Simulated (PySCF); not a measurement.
# What CAM-B3LYP and PBE0 cost for Ga2H2BrCl3

Ga2H2BrCl3 (SMILES [Cl][GaH-]1[Cl+][GaH-]([Br])[Cl+]1) has 8 atoms, and is taken here as neutral and with spin multiplicity 1. An NMR calculation at the PBE0/pcSseg-1 level (205 basis functions) took 89 s in PySCF, on 1 thread of an AMD EPYC.

Neighbour distances: Ga–Br 2.28 Å, Ga–Cl 2.14 to 2.36 Å, Ga–H 1.54 to 1.55 Å. TDDFT calculation with polarisability, computed with PySCF 2.14.0 (with in-house routines). Settings: def2-SVPD (214 functions); density fitting; continuum solvent, chloroform. CAM-B3LYP (6 singlets) took 2.1 min on 1 thread of an AMD EPYC. Result: lowest singlet excitation 6.43 eV, HOMO–LUMO gap 9.71 eV.

The geometry is the same as above. NMR calculation, run with PySCF 2.14.0 (with in-house routines). Settings: pcSseg-1 (205 functions); density fitting; continuum solvent, methanol. PBE0 took 89 s on 1 thread of an AMD EPYC. Result: mean H shielding 25.55 ppm, HOMO–LUMO gap 7.77 eV.

Times are wall-clock times, each measured once on a shared host, where other jobs can slow it. The results hold for the settings shown, and need not be converged.
